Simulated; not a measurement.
Hg3CdTe4 at 3 levels of theory: results, times and hardware

The system is a crystal of composition Hg3CdTe4. A run at the HSE06 level (8 atoms, 2×2×2 k mesh) finished in 81 s, on 4 threads of an Arm Neoverse V1.

Cell: 8 atoms, space group P-43m, edges of 6.571 Å, angles of 90°, 35.47 Å³ per atom. Single points with forces, stress and bands on a path, computed with an electronic-structure code. Settings: no spin polarisation.

Method  Basis        k mesh  Gap (eV)  Pressure (GPa)  Largest force (eV/Å)  Wall time  Hardware
PBE     PAW, 420 eV  4×4×4   none      1.2             0.024                 25 s       4 threads, Arm Neoverse V1
r²SCAN  PAW, 500 eV  4×4×4   none      0.0             0.002                 14 s       4 threads, Arm Neoverse V1
HSE06   PAW, 420 eV  2×2×2   0.30      0.0             0.037                 81 s       4 threads, Arm Neoverse V1
HSE06   PAW, 420 eV  2×2×2   0.30      0.0             0.037                 35 s       1 × NVIDIA H100 + 2 threads, AMD EPYC 7R13 (Zen 3)

No ratio to PBE is drawn for r²SCAN, HSE06 (CPU) or HSE06 (GPU), since the runs differ in hardware or settings.

Starting cell: 8 atoms, space group P-43m, edges of 6.644 Å, angles of 90°, 36.66 Å³ per atom. Relaxation of cell and atoms, computed with an electronic-structure code. Further output: fields on a grid. Settings: plane waves to 500 eV with PAW; a 4×4×4 k mesh; no spin polarisation. r²SCAN took 55 s on 4 threads of an Arm Neoverse V1. Result: relaxed volume 35.47 Å³/atom, no gap.

The HSE06 (CPU) run was launched with:
    dft run input.yaml --threads 4 --pin off --max-ram 5529MiB --backend cpu --events-out ev --progress --plain --runs-dir out

Times are wall-clock times, each measured once on a host shared with other jobs, which makes it rough. Other jobs may have used the GPU too. The times of the program are those of a development build of December 2026. Gaps are read on the k mesh, which can miss the band edges. Results belong to these settings; their convergence is not shown here.
